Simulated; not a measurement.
CrOs: results and run times by method

The system is a crystal of composition CrOs. A run at the r²SCAN level (2 atoms, 18×18×18 k mesh) took 26 s, on 1 thread of an Intel Xeon Platinum 8488C (Sapphire Rapids). Every run below took under five minutes.

Cell: 2 atoms, space group R-3m, edges of 4.537 Å, angles of 34.3°, 13.25 Å³ per atom. Single points with forces and stress, run with an electronic-structure code. Settings: an 18×18×18 k mesh. Hardware for each run: 1 thread of an Intel Xeon Platinum 8488C (Sapphire Rapids).

Method  Basis        Gap (eV)  Pressure (GPa)  Wall time  Notes
PBE     PAW, 420 eV  none      0.0             59 s       spin-polarised; also populations
r²SCAN  PAW, 500 eV  none      −6.3            26 s       no spin polarisation

No cost ratio is given, since the runs differ in settings.

The r²SCAN run was launched with:
    dft run input.yaml --threads 1 --pin off --max-ram 2560MiB --backend cpu --events-out ev --progress --plain --runs-dir out

Each time is the wall time of a single run on a shared host, where other jobs can slow it. The program was a development build of December 2026, and later builds may differ in speed. Some runs may not have reached the lowest state. Results belong to these settings; their convergence is not shown here.
